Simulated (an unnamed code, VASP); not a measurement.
# Timings for InAl7As8: PBEsol, HSE06 and more

The system is a crystal of composition InAl7As8. A run at the HSE06 level (16 atoms, 2×2×2 k mesh) finished in 57 s in the unnamed code, on 4 threads of an Arm Neoverse V2.

Cell: 16 atoms, space group F-43m, edges of 8.095 Å, angles of 60°, 23.44 Å³ per atom. Single points with bands on a path, run with the unnamed code. Settings: no spin polarisation. Each one ran with 4 threads of an Arm Neoverse V2.
- PBEsol (plane waves to 420 eV with PAW; 2×2×2 mesh; also forces and stress): 3.1 s; gap 1.31 eV, pressure 0.2 GPa, largest force 0.030 eV/Å
- r²SCAN (plane waves to 500 eV with PAW; 4×4×4 mesh; also forces and stress): 18 s; gap 1.78 eV, pressure 0.2 GPa, largest force 0.027 eV/Å
- HSE06 (plane waves to 420 eV with PAW; 2×2×2 mesh): 57 s; gap 2.07 eV

No ratio to PBEsol is drawn for r²SCAN or HSE06, since the runs differ in settings. From PBEsol to HSE06 the gap goes from 1.31 to 2.07 eV.

The cell is the same as above. Single points with forces and stress, computed with VASP 6.6.1. Settings: plane waves to 520 eV with PAW (Al, As, In_d); no spin polarisation.
- PBEsol (4×4×4 mesh): gap 1.33 eV, pressure 0.2 GPa, largest force 0.009 eV/Å
- r²SCAN (4×4×4 mesh): gap 1.77 eV, pressure 0.2 GPa, largest force 0.032 eV/Å
- HSE06 (2×2×2 mesh; PRECFOCK = Fast): gap 2.08 eV, pressure 0.4 GPa, largest force 0.040 eV/Å

The gap is 0.44 eV wider with r²SCAN than with PBEsol.

The HSE06 (unnamed code) run was launched with `dft run input.yaml --threads 4 --pin off --max-ram 10240MiB --backend cpu --events-out ev --progress --plain --runs-dir out`.

Times are wall-clock times, each measured once on a shared host, where other jobs can slow it. The times of the unnamed code are those of a development build of December 2026. Gaps are read on the k mesh, which can miss the band edges. Results belong to these settings; their convergence is not shown here.
